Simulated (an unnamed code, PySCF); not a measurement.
The cost of calculations on C3H5F3

C3H5F3 (SMILES CC(F)(F)CF) has 11 atoms, and is taken here as neutral and with spin multiplicity 1. A run at the CCSD(T)/def2-TZVPP level (256 basis functions) needed 3.6 min in the unnamed code, on 4 threads of an Arm Neoverse V2.

Neighbour distances: C–F 1.36 to 1.37 Å, C–C 1.50 to 1.52 Å, C–H 1.09 Å. Single points, run with the unnamed code. Hardware for each run: 4 threads of an Arm Neoverse V2.

Method     Basis                       Energy (hartree)  Correlation energy (hartree)  HOMO–LUMO gap (eV)  Dipole (D)  Wall time  Notes
LDA        def2-TZVPP (256 functions)  −414.05002        –                             8.03                –           1.0 s
revPBE-D4  def2-TZVPP (256 functions)  −416.92305        –                             8.10                –           1.6 s
B97M-V     def2-TZVPP (256 functions)  −416.93638        –                             8.90                –           7.5 s
r²SCAN-D4  def2-TZVPP (256 functions)  −416.85108        –                             9.06                1.62        3.8 s      also forces
BHLYP-D4   def2-TZVPP (256 functions)  −416.86665        –                             13.06               –           2.3 s
HSE06-D4   def2-TZVPP (256 functions)  −416.60171        –                             9.96                –           2.4 s
PBE0-D4    def2-TZVPP (256 functions)  −416.62102        –                             10.74               –           2.0 s
PBE-QIDH   def2-TZVPP (256 functions)  −416.56404        –                             –                   –           4.2 s      6 frozen orbitals
MP2        def2-QZVPP (492 functions)  −416.39109        −1.35685                      –                   –           19 s       6 frozen orbitals
RPA@PBE    def2-TZVPP (256 functions)  −416.88970        −1.94429                      –                   –           4.6 s      6 frozen orbitals
CCSD(T)    def2-TZVPP (256 functions)  −416.33867        −1.32257                      –                   –           3.6 min    6 frozen orbitals

At the same numerical settings on the same kind of machine, PBE-QIDH/def2-TZVPP took about 4.2 times as long as LDA/def2-TZVPP, RPA@PBE/def2-TZVPP about 4.6 times and CCSD(T)/def2-TZVPP about 220 times. No ratio to LDA/def2-TZVPP is drawn for r²SCAN-D4/def2-TZVPP or MP2/def2-QZVPP, since the runs differ in settings.

Another geometry was used too. Neighbour distances: C–F 1.36 to 1.37 Å, C–C 1.50 to 1.52 Å, C–H 1.10 Å. NMR calculations, run with PySCF 2.14.0 (with in-house routines). Settings: density fitting. Each run used 1 thread of an AMD EPYC.

Method  Basis                     Mean C shielding (ppm)  Mean H shielding (ppm)  HOMO–LUMO gap (eV)  Notes
KT3     pcSseg-2 (286 functions)  103.8                   28.73                   7.69                also field gradients
PBE0    6-31G* (94 functions)     121.5                   29.39                   11.60

The CCSD(T)/def2-TZVPP run was launched with:
    dft run in.yaml --threads 4 --pin off --events-out ev --progress --plain --max-ram 10444MiB

Times are wall-clock times, each measured once on a shared host, where other jobs can slow it. The unnamed code was a development build of December 2026, and later builds may differ in speed. Unless noted, its times include a search for a lower state from other starts. The results hold for the settings shown, and need not be converged.
